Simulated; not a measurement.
# The cost of calculations on ZnAl47N47

The system is a supercell of composition ZnAl47N47 with a charge of +1 per cell. A run at the HSE06 level (95 atoms, 1×1×1 shifted k mesh) finished in 12 min, on 7 threads of an Arm Neoverse V2.

Cell: 95 atoms, edges of 9.341, 10.787 and 9.967 Å, angles of 90°, 10.57 Å³ per atom. Single points with forces, populations and analysis of states, run with an electronic-structure code. Settings: a 1×1×1 shifted k mesh; spin-polarised; symmetry off.
- PBE (plane waves to 420 eV with PAW): 5.9 s on one NVIDIA H100 GPU and 4 threads of an AMD EPYC 7R13 (Zen 3); gap 0.96 eV, largest force 0.177 eV/Å, net moment 1.00 μB
- r²SCAN (plane waves to 500 eV with PAW): 11 s on one NVIDIA H100 GPU and 4 threads of an AMD EPYC 7R13 (Zen 3); gap 1.41 eV, largest force 0.176 eV/Å, net moment 1.00 μB
- HSE06 (plane waves to 420 eV with PAW): 12 min on 7 threads of an Arm Neoverse V2; gap 1.81 eV, largest force 0.309 eV/Å, net moment 1.00 μB

No ratio to PBE is drawn for r²SCAN or HSE06, since the runs differ in hardware or settings. The gap is 0.85 eV wider with HSE06 than with PBE.

The r²SCAN run was launched with `dft run in.yaml --threads 4 --pin off --max-ram 42750MiB --runs-dir r --events-out ev --progress --plain --backend cuda --devices 0, --max-vram 37GiB`.

Times are wall-clock times, each measured once on a host shared with other jobs, which makes it rough. Other jobs may have used the GPU too. The times of the program are those of a development build of December 2026. With spin, its times can include a search for a lower state. Gaps lie between the cell's highest filled and lowest empty level on the k mesh. The results hold for the settings shown, and need not be converged.
